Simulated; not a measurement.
# C2H7AlBFO: results and run times by method

C2H7AlBFO has 13 atoms, and is taken here as neutral and with spin multiplicity 1. A run at the CCSD(T)/def2-TZVPP level (295 basis functions) took 17 min, on 4 threads of an Arm Neoverse V1.

Neighbour distances include: Al–O 1.82 Å, Al–C 1.94 Å, Al–B 2.33 Å, C–F 1.36 Å. Single points, computed with an electronic-structure code. Each one ran with 4 threads of an Arm Neoverse V1.

| Method | Basis | Energy (hartree) | Correlation energy (hartree) | HOMO–LUMO gap (eV) | Dipole (D) | Wall time | Notes |
| --- | --- | --- | --- | --- | --- | --- | --- |
| PBE-D4 | def2-TZVPP (295 functions) | −522.46344 | – | 5.80 | 0.55 | 3.5 s | also forces |
| r²SCAN-D4 | def2-TZVPP (295 functions) | −522.75508 | – | 6.47 | 0.46 | 7.5 s | also forces |
| PBE0-D4 | def2-TZVPP (295 functions) | −522.50425 | – | 7.96 | – | 4.2 s |  |
| ωB97M-V | def2-TZVPP (295 functions) | −522.80154 | – | 11.78 | 0.36 | 17 s | also forces |
| ωB97X-V | def2-TZVPP (295 functions) | −522.79762 | – | 12.30 | – | 11 s |  |
| B2PLYP | def2-TZVPP (295 functions) | −522.60003 | – | – | – | 8.5 s | 10 frozen orbitals |
| MP2 | def2-QZVPP (565 functions) | −521.97942 | −1.10343 | – | – | 40 s | 10 frozen orbitals |
| CCSD(T) | def2-TZVPP (295 functions) | −521.96338 | −1.10748 | – | – | 17 min | 10 frozen orbitals |

On like hardware and at like settings, r²SCAN-D4/def2-TZVPP took about 2.1 times as long as PBE-D4/def2-TZVPP, and ωB97M-V/def2-TZVPP about 4.8 times. No ratio to PBE-D4/def2-TZVPP is drawn for the other higher levels, since the runs differ in settings.

The CCSD(T)/def2-TZVPP run was launched with `dft run in.yaml --threads 4 --pin off --events-out ev --progress --plain --max-ram 10444MiB`.

Times are wall-clock times, each measured once on a shared host, where other jobs can slow it. The program was a development build of December 2026, and later builds may differ in speed. Unless noted, its times include a search for a lower state from other starts. Results belong to these settings; their convergence is not shown here.
